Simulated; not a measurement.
# How long does r²SCAN take for C2H5GaSi?

C2H5GaSi has 9 atoms, and is taken here as neutral and with spin multiplicity 1. A run at the r²SCAN-D4/def2-SVP level (103 basis functions) needed 1.6 s, on 2 threads of an Arm Neoverse V2.

Neighbour distances include: Ga–Si 2.45 Å, Ga–C 2.14 Å, C–C 1.34 Å, Si–H 1.53 Å. Single points, computed with an electronic-structure code. Each one ran with 2 threads of an Arm Neoverse V2.

| Method | Basis | Energy (hartree) | Wall time | Notes |
| --- | --- | --- | --- | --- |
| r²SCAN-D4 | def2-SVP (103 functions) | −2292.99526 | 1.6 s | no search from other starts |
| HF | STO-3G (42 functions) | −2264.00928 | 0.38 s |  |

No ratio is drawn from the two times, since the runs differ in settings.

The r²SCAN-D4/def2-SVP run was launched with `dft run input.yaml --threads 2 --pin off --max-ram 4350MiB --events-out events.jsonl --progress --plain --runs-dir runs`.

Times are wall-clock times, each measured once on a shared host, where other jobs can slow it. The times of the program are those of a development build of December 2026. Unless noted, its times include a search for a lower state from other starts. Results belong to these settings; their convergence is not shown here.
